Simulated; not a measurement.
# Mg2Pb: results and run times by method

The system is a crystal of composition Mg2Pb. A relaxation of cell and atoms at the r²SCAN level (3 atoms, 12×12×12 k mesh) needed 45 s, on 1 thread of an Arm Neoverse V1. Every run below took under a minute.

Starting cell: 3 atoms, space group Fm-3m, edges of 4.828 Å, angles of 60°, 26.53 Å³ per atom. Relaxations of cell and atoms, computed with an electronic-structure code. Settings: a 12×12×12 k mesh; no spin polarisation. Hardware for each run: 1 thread of an Arm Neoverse V1.
- PBE (plane waves to 420 eV with PAW): 27 s; relaxed volume 27.62 Å³/atom, no gap
- r²SCAN (plane waves to 500 eV with PAW): 45 s; relaxed volume 26.62 Å³/atom, gap 0.26 eV

No ratio is drawn from the two times, since the runs differ in settings.

The r²SCAN run was launched with `dft run input.yaml --threads 1 --pin off --max-ram 2560MiB --backend cpu --events-out ev --progress --plain --runs-dir out`.

Times are wall-clock times, each measured once on a shared host, where other jobs can slow it. The program was a development build of December 2026, and later builds may differ in speed. Gaps are read on the k mesh, which can miss the band edges. The results hold for the settings shown, and need not be converged.
